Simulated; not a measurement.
# How long does CCSD(T) take for B2SiHCl?

B2SiHCl (SMILES ClB1B[Si]1) has 5 atoms, and is taken here as neutral and with spin multiplicity 3, which need not be its ground state. A run at the CCSD(T)/def2-TZVPP level (160 basis functions) took 5.0 min, on 1 thread of an Intel Xeon Platinum 8488C (Sapphire Rapids). Every run below took under ten minutes.

Neighbour distances: B–Cl 1.74 Å, B–Si 1.94 to 1.99 Å, B–B 1.52 Å, B–H 1.16 Å. Single points, computed with an electronic-structure code. Settings: unrestricted. Each run used 1 thread of an Intel Xeon Platinum 8488C (Sapphire Rapids).
- r²SCAN-D4 (def2-SVP, 69 functions; no search from other starts): 3.3 s; energy −799.54111 hartree
- HF (STO-3G, 29 functions): 0.73 s; energy −789.37868 hartree

No cost ratio is given, since the runs differ in settings.

Another geometry was used too. Neighbour distances: B–Cl 1.72 Å, B–Si 1.96 to 1.99 Å, B–B 1.58 Å, B–H 1.20 Å. Single point, run with an electronic-structure code. Settings: def2-TZVPP (160 functions); unrestricted. CCSD(T) (12 frozen orbitals) took 5.0 min on 1 thread of an Intel Xeon Platinum 8488C (Sapphire Rapids). Result: energy −798.85723 hartree, correlation energy −0.53335 hartree.

Another geometry was used too. Neighbour distances: B–Cl 1.73 Å, B–Si 1.95 to 2.16 Å, B–B 1.50 Å, B–H 1.20 Å. Single point, run with an electronic-structure code. Settings: def2-TZVPD (172 functions); unrestricted. PBE0 took 88 s on 1 thread of an Intel Xeon Platinum 8488C (Sapphire Rapids). Result: energy −799.55074 hartree.

The CCSD(T)/def2-TZVPP run was launched with `dft run input.yaml --threads 1 --pin off --max-ram 2610MiB --events-out events.jsonl --progress --plain --runs-dir runs`.

Each time is the wall time of a single run on a shared host, where other jobs can slow it. The program was a development build of December 2026, and later builds may differ in speed. Unless noted, its times include a search for a lower state from other starts. The results hold for the settings shown, and need not be converged.
